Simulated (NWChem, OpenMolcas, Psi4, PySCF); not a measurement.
# C4H8 at 15 levels of theory: results, times and hardware

C4H8 (SMILES C=C(C)C) has 12 atoms, and is taken here as neutral and with spin multiplicity 3, which need not be its ground state. A run at the CCSD(T)/6-31G* level (72 basis functions) finished in 39 s in Psi4, on 1 thread of an Intel Xeon 6975P-C (Granite Rapids).

Neighbour distances: C–C 1.33 to 1.50 Å, C–H 1.08 to 1.10 Å. Single points, run with Psi4 1.11. Settings: 6-31G* (72 functions); unrestricted.

| Method | Energy (hartree) | Correlation energy (hartree) | Dipole (D) | Wall time | Hardware | Notes |
| --- | --- | --- | --- | --- | --- | --- |
| PBE | −156.82084 | – | 0.27 | 26 s | 1 thread, Intel Xeon 6975P-C (Granite Rapids) |  |
| revPBE | −157.00277 | – | 0.25 | 25 s | 1 thread, Intel Xeon 6975P-C (Granite Rapids) |  |
| M06-L | −157.02796 | – | 0.18 | 43 s | 1 thread, Intel Xeon 6975P-C (Granite Rapids) |  |
| r²SCAN | −156.95395 | – | 0.22 | 57 s | 1 thread, Intel Xeon 6975P-C (Granite Rapids) | also forces |
| HF | −155.97937 | – | 0.06 | 3.3 s | 1 thread, Intel Xeon 6975P-C (Granite Rapids) | also forces |
| HSE06 | −156.87309 | – | 0.21 | 72 s | 1 thread, Intel Xeon Platinum 8488C (Sapphire Rapids) | also forces |
| PBE0 | −156.85948 | – | 0.21 | 41 s | 1 thread, Intel Xeon Platinum 8375C (Ice Lake) | also forces |
| ωB97M-V | −156.94800 | – | 0.19 | 4.0 min | 1 thread, Intel Xeon 6975P-C (Granite Rapids) |  |
| DSD-PBEP86 | −156.65724 | – | – | 19 s | 1 thread, Intel Xeon 6975P-C (Granite Rapids) | 4 frozen orbitals; density fitting for correlation |
| MP2 | −156.44672 | −0.46735 | – | 3.6 s | 1 thread, Intel Xeon 6975P-C (Granite Rapids) | 4 frozen orbitals |
| MP3 | −156.49352 | −0.51415 | – | 5.7 s | 1 thread, Intel Xeon 6975P-C (Granite Rapids) | 4 frozen orbitals |
| CCSD(T) | −156.51796 | −0.53858 | – | 39 s | 1 thread, Intel Xeon 6975P-C (Granite Rapids) | 4 frozen orbitals |

At the same numerical settings on the same kind of machine, M06-L took about 1.6 times as long as PBE, and ωB97M-V about 9.1 times. No ratio to PBE is drawn for the other higher levels, since the runs differ in hardware or settings. MP2 gives 87 % of the correlation energy of CCSD(T).

The geometry is the same as above. Single points, run with PySCF 2.14.0. Settings: 6-31G* (72 functions); unrestricted.

| Method | Energy (hartree) | Correlation energy (hartree) | Dipole (D) | Hardware | Notes |
| --- | --- | --- | --- | --- | --- |
| SVWN5 | −155.52750 | – | 0.34 | 1 thread, Arm Neoverse V2 |  |
| r²SCAN | −156.95394 | – | 0.22 | 1 thread, Arm Neoverse V1 |  |
| B3LYP | −157.05861 | – | 0.20 | 1 thread, Arm Neoverse V2 |  |
| B2PLYP | −156.84174 | – | – | 1 thread, Arm Neoverse V2 | 4 frozen orbitals |
| CCSD(T) | −156.51796 | −0.53858 | – | 1 thread, Arm Neoverse V2 | 4 frozen orbitals |

The geometry is the same as above. Single points, computed with OpenMolcas 26.06. Settings: 6-31G* (72 functions). Each one ran with 1 thread of an Arm Neoverse V2.

| Method | Energy (hartree) | Dipole (D) | Notes |
| --- | --- | --- | --- |
| PBE | −156.82084 | 0.27 | unrestricted |
| r²SCAN | −156.95394 | 0.22 | unrestricted |
| HF | −155.97937 | 0.06 | unrestricted |
| B3LYP | −157.05861 | 0.20 | unrestricted |
| CCSD(T) | −156.51792 | – | 4 frozen orbitals; restricted open-shell |

The geometry is the same as above. Single points, run with NWChem 7.3.0. Settings: 6-31G* (72 functions); unrestricted. Each one ran with 1 thread of an AMD EPYC 7R43 (Zen 3).

| Method | Energy (hartree) | Correlation energy (hartree) | Dipole (D) | Notes |
| --- | --- | --- | --- | --- |
| r²SCAN | −156.95394 | – | 0.22 |  |
| HF | −155.97937 | – | 0.06 |  |
| PBE0 | −156.85948 | – | 0.21 |  |
| MP2 | −156.44672 | −0.46735 | – | 4 frozen orbitals |

The CCSD(T) (Psi4) run was launched with `psi4 calc.inp calc.out -n 1`.

Each time is the wall time of a single run on a shared host, where other jobs can slow it. Results belong to these settings; their convergence is not shown here.
